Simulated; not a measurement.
# What PBE and CCSD(T) cost for C8HClCo2O6

C8HClCo2O6 has 18 atoms, and is taken here as neutral and with spin multiplicity 1. A run at the CCSD(T)/def2-SVP level (281 basis functions) needed 49 s, on one NVIDIA H100 GPU and 2 threads of an AMD EPYC 7R13 (Zen 3), building on an earlier run. Every run below took under a minute.

Neighbour distances include: Co–Co 2.47 Å, Co–C 1.77 to 1.96 Å, C–Cl 1.71 Å, C–O 1.16 Å. Single points, run with an electronic-structure code. Settings: no search from other starts; started from an earlier run. Hardware for each run: one NVIDIA H100 GPU and 2 threads of an AMD EPYC 7R13 (Zen 3).

| Method | Basis | Energy (hartree) | Correlation energy (hartree) | HOMO–LUMO gap (eV) | Dipole (D) | Wall time | Notes |
| --- | --- | --- | --- | --- | --- | --- | --- |
| PBE-D4 | def2-TZVP (567 functions) | −3981.67411 | – | 2.41 | – | 2.6 s | density fitting |
| revPBE-D4 | def2-TZVP (567 functions) | −3982.69568 | – | 2.41 | – | 2.3 s | density fitting |
| r²SCAN-D4 | def2-TZVP (567 functions) | −3982.64367 | – | 2.60 | – | 3.3 s | density fitting |
| CAM-B3LYP-D4 | def2-TZVP (567 functions) | −3982.83669 | – | 6.81 | – | 4.0 s | density fitting |
| PBE0-D4 | def2-TZVP (567 functions) | −3981.51467 | – | 4.48 | 1.05 | 3.1 s | density fitting; also forces |
| MP2 | def2-TZVP (567 functions) | −3979.51956 | −4.66069 | – | – | 9.5 s | 29 frozen orbitals |
| RPA@PBE | def2-TZVP (567 functions) | −3980.80032 | −6.32495 | – | – | 7.5 s | 29 frozen orbitals |
| CCSD(T) | def2-SVP (281 functions) | −3977.02824 | −3.60546 | – | – | 49 s | 29 frozen orbitals |

No ratio to PBE-D4/def2-TZVP is drawn for the higher levels, because of different settings or a start from an earlier run. The T1 diagnostic reaches 0.059, so coupled cluster is less dependable here than usual.

The CCSD(T)/def2-SVP run was launched with `dft run in.yaml --threads 2 --pin off --events-out ev --progress --plain --max-ram 22528MiB --backend cuda --devices 0, --max-vram 18GiB`.

Each time is the wall time of a single run on a shared host, where other jobs can slow it. Other jobs may have used the GPU too. The program was a development build of December 2026, and later builds may differ in speed. The results hold for the settings shown, and need not be converged.
